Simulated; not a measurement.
# ZrO2: results and run times by method

The system is a crystal of composition ZrO2. A run at the HSE06 level (12 atoms, 4×4×2 k mesh) needed 59 s, on one NVIDIA H100 GPU and 2 threads of an AMD EPYC 7R13 (Zen 3). Every run below took under five minutes.

Cell: 12 atoms, space group C2/m, edges of 6.924, 6.924 and 7.057 Å, angles of 106.4°, 106.4° and 33.5°, 14.85 Å³ per atom. Single points with forces, stress and bands on a path, computed with an electronic-structure code. Settings: no spin polarisation. Hardware for each run: one NVIDIA H100 GPU and 2 threads of an AMD EPYC 7R13 (Zen 3).

| Method | Basis | k mesh | Gap (eV) | Pressure (GPa) | Largest force (eV/Å) | Wall time | Notes |
| --- | --- | --- | --- | --- | --- | --- | --- |
| PBE | PAW, 420 eV | 6×6×4 | 4.45 | 2.6 | 0.066 | 6.9 s |  |
| r²SCAN | PAW, 500 eV | 6×6×4 | 4.97 | 0.0 | 0.002 | 17 s |  |
| HSE06 | PAW, 420 eV | 4×4×2 | 6.05 | −1.8 | 0.131 | 59 s |  |
| PBE0 | PAW, 420 eV | 4×4×2 | 6.82 | −1.7 | 0.129 | 76 s | also fields on a grid |

No ratio to PBE is drawn for r²SCAN, HSE06 or PBE0, since the runs differ in settings.

Starting cell: 12 atoms, space group C2/m, edges of 6.928, 6.928 and 7.057 Å, angles of 106.4°, 106.4° and 33.4°, 14.86 Å³ per atom. Relaxations of cell and atoms, run with an electronic-structure code. Further output: fields on a grid. Settings: no spin polarisation.

| Method | Basis | k mesh | Relaxed volume (Å³/atom) | Gap (eV) | Wall time | Hardware |
| --- | --- | --- | --- | --- | --- | --- |
| RPBE | PAW, 420 eV | 7×7×4 | 15.37 | 4.35 | 1.8 min | 4 threads, Arm Neoverse V2 |
| r²SCAN | PAW, 500 eV | 6×6×4 | 14.85 | 4.97 | 3.8 min | 2 threads, Intel Xeon Platinum 8488C (Sapphire Rapids) |

No ratio is drawn from the two times, since the runs differ in hardware and settings.

The r²SCAN (relaxation) run was launched with `dft run input.yaml --threads 2 --pin off --max-ram 5120MiB --backend cpu --events-out ev --progress --plain --runs-dir out`.

Each time is the wall time of a single run on a shared host, where other jobs can slow it. Other jobs may have used the GPU too. The times of the program are those of a development build of December 2026. Gaps are read on the k mesh, which can miss the band edges. The results hold for the settings shown, and need not be converged.
